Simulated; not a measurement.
# CH2NaO at 6 levels of theory: results, times and hardware

CH2NaO has 5 atoms, and is taken here as neutral and with spin multiplicity 2. A run at the CCSD(T)/def2-TZVPP level (122 basis functions) took 3.4 min, on 4 threads of an Arm Neoverse N1. Every run below took under five minutes.

Neighbour distances include: Na–O 2.59 Å, Na–C 2.22 Å, C–O 1.36 Å, O–H 1.02 Å. The geometry need not be a minimum. Single points with forces, run with an electronic-structure code. Settings: def2-TZVPP (122 functions); unrestricted. Each run used 4 threads of an Arm Neoverse N1.

| Method | Energy (hartree) | Correlation energy (hartree) | Dipole (D) | Wall time | Notes |
| --- | --- | --- | --- | --- | --- |
| PBE-D4 | −276.51948 | – | 2.38 | 3.1 s |  |
| r²SCAN-D4 | −276.66978 | – | 3.60 | 5.0 s |  |
| B3LYP-D4 | −276.78041 | – | 3.34 | 3.4 s |  |
| PBE0-D4 | −276.52862 | – | 4.14 | 3.4 s |  |
| ωB97M-V | −276.69895 | – | 5.23 | 12 s |  |
| CCSD(T) | −276.28817 | −0.60669 | – | 3.4 min | 3 frozen orbitals |

No ratio to PBE-D4 is drawn for the higher levels, because of different settings or searches for a lower state.

The CCSD(T) run was launched with `dft run in.yaml --threads 4 --pin off --events-out ev --progress --plain --max-ram 5222MiB`.

Each time is the wall time of a single run on a host shared with other jobs, which makes it rough. The times of the program are those of a development build of December 2026. Unless noted, its times include a search for a lower state from other starts. Results belong to these settings; their convergence is not shown here.
